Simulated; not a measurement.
# Timings for Zr31CrO64: PBEsol and HSE06

The system is a supercell of composition Zr31CrO64. A run at the HSE06 level (96 atoms, 1×1×1 shifted k mesh) needed 45 s, on one NVIDIA GB200 GPU and 8 threads of an Arm Neoverse V2. Every run below took under a minute.

Cell: 96 atoms, edges of 10.256, 10.423 and 10.590 Å, angles of 90°, 99.6° and 90°, 11.63 Å³ per atom. Single point with forces, populations and analysis of states, computed with an electronic-structure code. Settings: plane waves to 420 eV with PAW; a 1×1×1 shifted k mesh; no spin polarisation; symmetry off. HSE06 took 45 s on one NVIDIA GB200 GPU and 8 threads of an Arm Neoverse V2. Result: gap 2.95 eV, largest force 0.315 eV/Å.

Starting cell: 96 atoms, edges of 10.256, 10.423 and 10.590 Å, angles of 90°, 99.6° and 90°, 11.63 Å³ per atom. Its atoms' positions may differ from those above. Relaxation of the atoms, run with an electronic-structure code. Further output: populations. Settings: plane waves to 420 eV with PAW; a 1×1×1 shifted k mesh; spin-polarised; symmetry off. PBEsol took 7.4 s on one NVIDIA GB200 GPU and 8 threads of an Arm Neoverse V2. Result: gap 0.79 eV, net moment 2.00 μB.

The HSE06 run was launched with `dft run in.yaml --threads 8 --pin off --max-ram 118750MiB --runs-dir r --events-out ev --progress --plain --backend cuda --devices 0, --max-vram 170GiB`.

Each time is the wall time of a single run on a shared host, where other jobs can slow it. Other jobs may have used the GPU too. The times of the program are those of a development build of December 2026. With spin, its times can include a search for a lower state. Gaps lie between the cell's highest filled and lowest empty level on the k mesh. The results hold for the settings shown, and need not be converged.
